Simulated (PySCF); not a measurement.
# GaH2SCl3: results and run times by method

GaH2SCl3 has 7 atoms, and is taken here as neutral and with spin multiplicity 1. A run at the CCSD(T)/def2-TZVP level (208 basis functions) finished in 7.7 min in PySCF, on 4 threads of an Intel Xeon Platinum 8488C (Sapphire Rapids).

Neighbour distances: Ga–Cl 2.13 to 2.45 Å, Ga–S 2.30 Å, Cl–H 1.46 Å, S–H 1.35 Å. Single points, run with PySCF 2.14.0. Settings: density fitting. Each run used 4 threads of an Intel Xeon Platinum 8488C (Sapphire Rapids).

| Method | Basis | Energy (hartree) | Correlation energy (hartree) | Wall time | Notes |
| --- | --- | --- | --- | --- | --- |
| B2PLYP | def2-TZVPP (244 functions) | −3704.17973 | – | 18 s | 29 frozen orbitals |
| MP2 | def2-TZVPP (244 functions) | −3701.63776 | −0.99408 | 5.7 s | 29 frozen orbitals |
| CCSD(T) | def2-TZVP (208 functions) | −3701.72153 | −1.07943 | 7.7 min | 29 frozen orbitals |

At the same numerical settings on the same kind of machine, MP2/def2-TZVPP took about 0.32 times as long as B2PLYP/def2-TZVPP. A ratio under one can come from fewer iterations or a quieter host. No ratio to B2PLYP/def2-TZVPP is drawn for CCSD(T)/def2-TZVP, since the runs differ in settings.

Neighbour distances: Ga–Cl 2.13 to 2.45 Å, Ga–S 2.30 Å, Cl–H 1.46 Å, S–H 1.35 Å. The geometry comes from a search for a transition state. Single points, run with PySCF 2.14.0. Settings: def2-TZVPP (244 functions); density fitting. Each one ran with 2 threads of an Intel Xeon Platinum 8259CL (Cascade Lake).

| Method | Energy (hartree) | HOMO–LUMO gap (eV) | Dipole (D) | Wall time |
| --- | --- | --- | --- | --- |
| PBE-D4 | −3704.04855 | 5.02 | 2.42 | 24 s |
| r²SCAN-D4 | −3704.94506 | 5.57 | 2.49 | 35 s |
| PBE0-D4 | −3704.22930 | 7.17 | 2.49 | 18 s |

At the same numerical settings on the same kind of machine, r²SCAN-D4 took about 1.4 times as long as PBE-D4, and PBE0-D4 about 0.75 times. A ratio under one can come from fewer iterations or a quieter host.

The CCSD(T)/def2-TZVP run was launched with `python input.py`.

Each time is the wall time of a single run on a host shared with other jobs, which makes it rough. Results belong to these settings; their convergence is not shown here.
